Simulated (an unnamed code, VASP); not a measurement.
What PBE and HSE06 cost for GaAl3Sb4

The system is a crystal of composition GaAl3Sb4. A run at the HSE06 level (8 atoms, 2×2×2 k mesh) needed 36 s in the unnamed code, on 4 threads of an Arm Neoverse V1.

Cell: 8 atoms, space group P-43m, edges of 6.167 Å, angles of 90°, 29.32 Å³ per atom. Single points with forces, stress and bands on a path, computed with the unnamed code. Settings: no spin polarisation. Each run used 4 threads of an Arm Neoverse V1.

Method  Basis        k mesh  Gap (eV)  Pressure (GPa)  Largest force (eV/Å)  Wall time
PBE     PAW, 420 eV  4×4×4   0.47      1.4             0.053                 11 s
r²SCAN  PAW, 500 eV  4×4×4   0.76      0.0             0.003                 7.3 s
HSE06   PAW, 420 eV  2×2×2   1.14      0.1             0.023                 36 s
PBE0    PAW, 420 eV  2×2×2   1.79      0.0             0.014                 35 s

No ratio to PBE is drawn for r²SCAN, HSE06 or PBE0, since the runs differ in settings.

Starting cell: 8 atoms, space group P-43m, edges of 6.220 Å, angles of 90°, 30.08 Å³ per atom. Relaxation of cell and atoms, computed with VASP 6.6.1. Settings: plane waves to 550 eV with PAW (Al, Ga_d, Sb); a 4×4×4 k mesh; no spin polarisation; r²SCAN. Result: relaxed volume 29.41 Å³/atom, gap 0.74 eV.

The HSE06 run was launched with:
    dft run input.yaml --threads 4 --pin off --max-ram 6451MiB --backend cpu --events-out ev --progress --plain --runs-dir out

Each time is the wall time of a single run on a shared host, where other jobs can slow it. The unnamed code was a development build of December 2026, and later builds may differ in speed. Gaps are read on the k mesh, which can miss the band edges. Results belong to these settings; their convergence is not shown here.
